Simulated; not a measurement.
The cost of calculations on B2H4O5

B2H4O5 has 11 atoms, and is taken here as neutral and with spin multiplicity 1. A run at the CCSD(T)/def2-SVP level (118 basis functions) took 16 s, on 4 threads of an Arm Neoverse V2, building on an earlier run. Every run below took under a minute.

Neighbour distances: O–O 1.44 to 1.46 Å, B–O 1.35 to 1.40 Å, O–H 0.97 to 0.98 Å, B–H 1.21 Å. Single points, computed with an electronic-structure code. Settings: no search from other starts; started from an earlier run. Hardware for each run: 4 threads of an Arm Neoverse V2.

Method      Basis                      Energy (hartree)  Correlation energy (hartree)  HOMO–LUMO gap (eV)  Dipole (D)  Wall time  Notes
PBE-D4      def2-TZVP (241 functions)  −427.96831        –                             4.52                2.73        2.6 s      also forces
r²SCAN-D4   def2-TZVP (241 functions)  −428.21223        –                             5.20                –           4.0 s
B3LYP-D4    def2-TZVP (241 functions)  −428.44347        –                             7.24                –           3.1 s
PBE0-D4     def2-TZVP (241 functions)  −427.95305        –                             7.91                –           3.9 s
r²SCAN0-D4  def2-TZVP (241 functions)  −428.13609        –                             8.36                –           5.5 s
CCSD(T)     def2-SVP (118 functions)   −426.83228        −1.17132                      –                   –           16 s       7 frozen orbitals

No ratio to PBE-D4/def2-TZVP is drawn for the higher levels, since the runs differ in settings.

The CCSD(T)/def2-SVP run was launched with:
    dft run in.yaml --threads 4 --pin off --events-out ev --progress --plain --max-ram 4787MiB

Each time is the wall time of a single run on a host shared with other jobs, which makes it rough. The times of the program are those of a development build of December 2026. Results belong to these settings; their convergence is not shown here.
